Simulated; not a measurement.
# CH8O2Si2 at 8 levels of theory: results, times and hardware

CH8O2Si2 (SMILES OC[SiH](O)[SiH3]) has 13 atoms, and is taken here as neutral and with spin multiplicity 1. A run at the CCSD(T)/def2-TZVPP level (289 basis functions) needed 5.1 min, on 4 threads of an Arm Neoverse V1. Every run below took under ten minutes.

Neighbour distances include: Si–Si 2.35 Å, Si–O 1.66 Å, Si–C 1.89 Å, C–O 1.42 Å. Single points, computed with an electronic-structure code. Hardware for each run: 4 threads of an Arm Neoverse V1.

| Method | Basis | Energy (hartree) | Correlation energy (hartree) | HOMO–LUMO gap (eV) | Dipole (D) | Wall time | Notes |
| --- | --- | --- | --- | --- | --- | --- | --- |
| PBE-D4 | def2-TZVPP (289 functions) | −771.97056 | – | 4.52 | 2.03 | 3.8 s | also forces |
| r²SCAN-D4 | def2-TZVPP (289 functions) | −772.33260 | – | 5.14 | 2.13 | 6.5 s | also forces |
| PBE0-D4 | def2-TZVPP (289 functions) | −772.03544 | – | 6.80 | – | 5.5 s |  |
| ωB97M-V | def2-TZVPP (289 functions) | −772.36107 | – | 10.71 | 2.24 | 17 s | also forces |
| ωB97X-V | def2-TZVPP (289 functions) | −772.33045 | – | 11.17 | – | 12 s |  |
| B2PLYP | def2-TZVPP (289 functions) | −772.10249 | – | – | – | 8.5 s | 13 frozen orbitals |
| MP2 | def2-QZVPP (551 functions) | −771.25518 | −0.97647 | – | – | 39 s | 13 frozen orbitals |
| CCSD(T) | def2-TZVPP (289 functions) | −771.24531 | −0.99397 | – | – | 5.1 min | 13 frozen orbitals |

At the same numerical settings on the same kind of machine, r²SCAN-D4/def2-TZVPP took about 1.7 times as long as PBE-D4/def2-TZVPP, and ωB97M-V/def2-TZVPP about 4.5 times. No ratio to PBE-D4/def2-TZVPP is drawn for the other higher levels, since the runs differ in settings.

The CCSD(T)/def2-TZVPP run was launched with `dft run in.yaml --threads 4 --pin off --events-out ev --progress --plain --max-ram 10444MiB`.

Each time is the wall time of a single run on a shared host, where other jobs can slow it. The program was a development build of December 2026, and later builds may differ in speed. Unless noted, its times include a search for a lower state from other starts. The results hold for the settings shown, and need not be converged.
